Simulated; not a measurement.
How long does r²SCAN take for Si2NHOF2?

Si2NHOF2 (SMILES O[Si]=[N+]=[Si](F)F) has 7 atoms, and is taken here with a charge of +1 and with spin multiplicity 2. A run at the r²SCAN-D4/def2-SVP level (97 basis functions) took 2.5 s, on 2 threads of an Intel Xeon Platinum 8259CL (Cascade Lake).

Neighbour distances: Si–F 1.56 Å, Si–O 1.56 Å, Si–N 1.63 to 1.67 Å, O–H 0.97 Å. Single points, computed with an electronic-structure code. Settings: unrestricted. Hardware for each run: 2 threads of an Intel Xeon Platinum 8259CL (Cascade Lake).

Method     Basis                    Energy (hartree)  Wall time  Notes
r²SCAN-D4  def2-SVP (97 functions)  −908.43974        2.5 s      no search from other starts
HF         STO-3G (39 functions)    −895.25301        0.72 s

No ratio is drawn from the two times, since the runs differ in settings.

The r²SCAN-D4/def2-SVP run was launched with:
    dft run input.yaml --threads 2 --pin off --max-ram 4350MiB --events-out events.jsonl --progress --plain --runs-dir runs

Each time is the wall time of a single run on a shared host, where other jobs can slow it. The program was a development build of December 2026, and later builds may differ in speed. Unless noted, its times include a search for a lower state from other starts. Results belong to these settings; their convergence is not shown here.
